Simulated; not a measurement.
# The cost of calculations on Ga64O95

The system is a supercell of composition Ga64O95 with a charge of +1 per cell. A run at the HSE06 level (159 atoms, 1×1×1 shifted k mesh) finished in 3.9 min, on one NVIDIA GB200 GPU and 8 threads of an Arm Neoverse V2. Every run below took under ten minutes.

Cell: 159 atoms, edges of 12.277, 12.189 and 11.621 Å, angles of 90°, 103.7° and 90°, 10.63 Å³ per atom. Single points with forces, populations and analysis of states, computed with an electronic-structure code. Settings: a 1×1×1 shifted k mesh; spin-polarised; symmetry off.

| Method | Basis | Gap (eV) | Largest force (eV/Å) | Net moment (μB) | Wall time | Hardware |
| --- | --- | --- | --- | --- | --- | --- |
| LDA | PAW, 420 eV | 0.50 | 0.235 | 1.00 | 20 s | 1 × NVIDIA H100 + 4 threads, AMD EPYC 7R13 (Zen 3) |
| PBE | PAW, 420 eV | 0.78 | 0.198 | 1.00 | 27 s | 1 × NVIDIA H100 + 4 threads, AMD EPYC 7R13 (Zen 3) |
| r²SCAN | PAW, 500 eV | 1.26 | 0.187 | 1.00 | 34 s | 1 × NVIDIA H100 + 4 threads, AMD EPYC 7R13 (Zen 3) |
| HSE06 | PAW, 420 eV | 1.88 | 0.382 | 1.00 | 3.9 min | 1 × NVIDIA GB200 + 8 threads, Arm Neoverse V2 |
| PBE0 | PAW, 420 eV | 2.61 | 0.387 | 1.00 | 7.7 min | 1 × NVIDIA H100 + 4 threads, AMD EPYC 7R13 (Zen 3) |

No ratio to PBE is drawn for r²SCAN, HSE06 or PBE0, because of different hardware or settings or searches for a lower state. The gap is 1.10 eV wider with HSE06 than with PBE.

The HSE06 run was launched with `dft run in.yaml --threads 8 --pin off --max-ram 118750MiB --runs-dir r --events-out ev --progress --plain --backend cuda --devices 0, --max-vram 170GiB`.

Times are wall-clock times, each measured once on a shared host, where other jobs can slow it. Other jobs may have used the GPU too. The times of the program are those of a development build of December 2026. With spin, its times can include a search for a lower state. Gaps lie between the cell's highest filled and lowest empty level on the k mesh. The results hold for the settings shown, and need not be converged.
